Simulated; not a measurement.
# Si7AsO15 at 3 levels of theory: results, times and hardware

The system is a supercell of composition Si7AsO15. A run at the HSE06 level (23 atoms, 1×1×1 shifted k mesh) needed 17 s, on 8 threads of an Intel Xeon Platinum 8488C (Sapphire Rapids), building on an earlier run.

Cell: 23 atoms, edges of 8.726, 8.726 and 7.186 Å, angles of 65.7°, 65.7° and 48.6°, 15.93 Å³ per atom. Single points with forces, run with an electronic-structure code. Settings: a 1×1×1 shifted k mesh; spin-polarised; total moment held. Hardware for each run: 8 threads of an Intel Xeon Platinum 8488C (Sapphire Rapids).
- PBE (plane waves to 550 eV with PAW (an earlier set)): 2.6 s; gap 1.44 eV, largest force 0.016 eV/Å, net moment 1.00 μB
- r²SCAN (plane waves to 500 eV with PAW (an earlier set)): 3.9 s; gap 2.32 eV, largest force 0.851 eV/Å, net moment 1.00 μB
- HSE06 (plane waves to 420 eV with PAW (an earlier set); started from an earlier run; also populations, field gradients and analysis of states): 17 s; gap 2.77 eV, largest force 1.115 eV/Å, net moment 1.00 μB

No ratio to PBE is drawn for r²SCAN or HSE06, since the runs differ in settings.

The HSE06 run was launched with `dft run input.yaml --threads 8 --pin off --max-ram 18841MiB --backend cpu --events-out ev --progress --plain --runs-dir out`.

Times are wall-clock times, each measured once on a host shared with other jobs, which makes it rough. The times of the program are those of a development build of December 2026. With spin, its times can include a search for a lower state. Gaps lie between the cell's highest filled and lowest empty level on the k mesh. The 1×1×1 mesh is coarse, and a denser one would cost more. Results belong to these settings; their convergence is not shown here.
